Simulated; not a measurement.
# What HF and r²SCAN cost for C3H2SZn

C3H2SZn has 7 atoms, and is taken here as neutral and with spin multiplicity 1. A run at the r²SCAN-D4/def2-SVP level (101 basis functions) needed 3.6 s, on 2 threads of an Intel Xeon at 2.5 GHz (Skylake/Cascade Lake). Every run below took under ten seconds.

Neighbour distances include: Zn–S 2.54 Å, Zn–C 2.04 to 2.42 Å, C–S 1.64 Å, C–C 1.37 to 1.45 Å. Single points, computed with an electronic-structure code. Each one ran with 2 threads of an Intel Xeon at 2.5 GHz (Skylake/Cascade Lake).

| Method | Basis | Energy (hartree) | HOMO–LUMO gap (eV) | Wall time | Notes |
| --- | --- | --- | --- | --- | --- |
| r²SCAN-D4 | def2-SVP (101 functions) | −2292.41569 | 3.19 | 3.6 s | no search from other starts |
| HF | STO-3G (44 functions) | −2263.57057 | – | 6.0 s |  |

No cost ratio is given, since the runs differ in settings.

The r²SCAN-D4/def2-SVP run was launched with `dft run input.yaml --threads 2 --pin off --max-ram 4350MiB --events-out events.jsonl --progress --plain --runs-dir runs`.

Each time is the wall time of a single run on a host shared with other jobs, which makes it rough. The times of the program are those of a development build of December 2026. Unless noted, its times include a search for a lower state from other starts. Results belong to these settings; their convergence is not shown here.
